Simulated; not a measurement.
# How long does CCSD(T) take for InBNH3?

InBNH3 has 6 atoms, and is taken here as neutral and with spin multiplicity 1. A run at the CCSD(T)/def2-TZVPP level (154 basis functions) took 34 s, on 2 threads of an Arm Neoverse V1. Every run below took under a minute.

Neighbour distances: In–N 1.90 Å, B–N 1.38 Å, In–H 1.68 Å, B–H 1.21 Å. Single points, run with an electronic-structure code. Settings: def2-TZVPP (154 functions); core potential. Each run used 2 threads of an Arm Neoverse V1.
- PBE-D4: 1.7 s; energy −271.42323 hartree
- r²SCAN-D4: 3.8 s; energy −271.54676 hartree
- B3LYP-D4: 2.4 s; energy −271.60794 hartree
- PBE0-D4: 2.3 s; energy −271.41959 hartree, HOMO–LUMO gap 4.04 eV
- ωB97M-V: 7.5 s; energy −271.42676 hartree
- CCSD(T) (6 frozen orbitals): 34 s; energy −270.69738 hartree, correlation energy −0.64150 hartree

With matching settings and hardware, r²SCAN-D4 took about 2.2 times as long as PBE-D4, ωB97M-V about 4.4 times and CCSD(T) about 20 times.

The CCSD(T) run was launched with `dft run in.yaml --threads 2 --pin off --events-out ev --progress --plain --max-ram 4352MiB`.

Each time is the wall time of a single run on a host shared with other jobs, which makes it rough. The program was a development build of December 2026, and later builds may differ in speed. Unless noted, its times include a search for a lower state from other starts. Results belong to these settings; their convergence is not shown here.
